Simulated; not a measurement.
# C3H5ClNa: results and run times by method

C3H5ClNa has 10 atoms, and is taken here as neutral and with spin multiplicity 2. A run at the CCSD(T)/def2-SVP level (100 basis functions) took 69 s, on 2 threads of an Intel Xeon at 2.5 GHz (Skylake/Cascade Lake).

Neighbour distances: Na–Cl 2.43 Å, Na–C 2.77 to 2.87 Å, C–C 1.32 to 1.46 Å, C–H 1.09 to 1.10 Å. Single points, run with an electronic-structure code. Settings: unrestricted. Hardware for each run: 2 threads of an Intel Xeon at 2.5 GHz (Skylake/Cascade Lake).

| Method | Basis | Energy (hartree) | Correlation energy (hartree) | Dipole (D) | Wall time | Notes |
| --- | --- | --- | --- | --- | --- | --- |
| PBE0 | def2-TZVPD (237 functions) | −739.46014 | – | 7.93 | 29 s | also forces |
| MP2 | def2-TZVPP (237 functions) | −738.76102 | −0.83062 | – | 31 s | 9 frozen orbitals |
| CCSD(T) | def2-SVP (100 functions) | −738.18007 | −0.59379 | – | 69 s | 9 frozen orbitals |

No ratio to PBE0/def2-TZVPD is drawn for MP2/def2-TZVPP or CCSD(T)/def2-SVP, since the runs differ in settings.

The CCSD(T)/def2-SVP run was launched with `dft run input.yaml --threads 2 --pin off --max-ram 4350MiB --events-out events.jsonl --progress --plain --runs-dir runs`.

Each time is the wall time of a single run on a shared host, where other jobs can slow it. The times of the program are those of a development build of December 2026. Unless noted, its times include a search for a lower state from other starts. Results belong to these settings; their convergence is not shown here.
